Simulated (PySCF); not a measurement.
The cost of calculations on C5H11O

C5H11O (SMILES CC(=[OH+])C(C)C) has 17 atoms, and is taken here with a charge of +1 and with spin multiplicity 1. A run at the ωB97X-D3(BJ)/def2-TZVP level (252 basis functions) needed 14 s in PySCF, on 1 thread of an Arm Neoverse V2. Every run below took under a minute.

Neighbour distances: C–O 1.27 Å, C–C 1.46 to 1.55 Å, O–H 0.98 Å, C–H 1.10 to 1.11 Å. Single points, run with PySCF 2.14.0 (with in-house routines). Settings: density fitting; continuum solvent, tetrahydrofuran. Hardware for each run: 1 thread of an Arm Neoverse V2.

Method        Basis                      Energy (hartree)  HOMO–LUMO gap (eV)  Wall time
TPSS-D3(BJ)   def2-SVPD (211 functions)  −272.07652        5.33                23 s
ωB97X-D3(BJ)  def2-TZVP (252 functions)  −272.42752        12.44               14 s

No cost ratio is given, since the runs differ in settings.

Each time is the wall time of a single run on a host shared with other jobs, which makes it rough. The results hold for the settings shown, and need not be converged.
